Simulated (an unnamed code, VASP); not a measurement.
ReI3: results and run times by method

The system is a crystal of composition ReI3. A relaxation of cell and atoms at the r²SCAN level (4 atoms, 7×7×7 k mesh) took 41 s in the unnamed code, on 2 threads of an Arm Neoverse V2, building on an earlier run.

Starting cell: 4 atoms, space group Pm-3m, edges of 5.035 Å, angles of 90°, 31.91 Å³ per atom. Relaxation of cell and atoms, computed with the unnamed code. Further output: DOS, Bader charges, populations and fields on a grid. Settings: plane waves to 500 eV with PAW; a 7×7×7 k mesh; no spin polarisation; started from an earlier run. r²SCAN took 41 s on 2 threads of an Arm Neoverse V2. Result: relaxed volume 27.11 Å³/atom, no gap.

Another cell: 4 atoms, space group Pm-3m, edges of 5.697 Å, angles of 90°, 46.24 Å³ per atom. Single point with populations, run with VASP 6.6.1. Settings: plane waves to 600 eV with PAW (I, Re); a 4×4×4 k mesh; spin-polarised; total moment held; LDA. Result: pressure −4.4 GPa, net moment 3.60 μB.

The r²SCAN run was launched with:
    dft run input.yaml --threads 2 --pin off --max-ram 2560MiB --backend cpu --events-out ev --progress --plain --runs-dir out

Each time is the wall time of a single run on a host shared with other jobs, which makes it rough. The times of the unnamed code are those of a development build of December 2026. The results hold for the settings shown, and need not be converged.
